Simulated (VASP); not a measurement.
# What PBE and r²SCAN cost for Pd

The system is a crystal of composition Pd. A relaxation of cell and atoms at the r²SCAN level (3 atoms, 6×6×6 k mesh) took 6.6 min in VASP, with 1 MPI rank on an Intel Xeon 6975P-C (Granite Rapids). Every run below took under ten minutes.

Starting cell: 3 atoms, space group P6/mmm, edges of 4.621, 4.621 and 2.833 Å, angles of 90°, 90° and 120°, 17.46 Å³ per atom. Relaxations of cell and atoms, run with VASP 6.6.1. Settings: a 6×6×6 k mesh; no spin polarisation. Each one ran with 1 MPI rank on an Intel Xeon 6975P-C (Granite Rapids).
- PBE (plane waves to 600 eV with PAW (Pd)): 49 s; relaxed volume 15.62 Å³/atom, no gap
- PBEsol (plane waves to 600 eV with PAW (Pd)): 74 s; relaxed volume 14.81 Å³/atom, no gap
- r²SCAN (plane waves to 550 eV with PAW (Pd)): 6.6 min; relaxed volume 15.31 Å³/atom, no gap

No ratio to PBE is drawn for r²SCAN, since the runs differ in settings. The time of r²SCAN includes a first relaxation with PBE, which took 52 s.

Each step of the r²SCAN run was launched with `mpirun -np 1 vasp_std > vasp.out`.

Each time is the wall time of a single run on a shared host, where other jobs can slow it. Results belong to these settings; their convergence is not shown here.
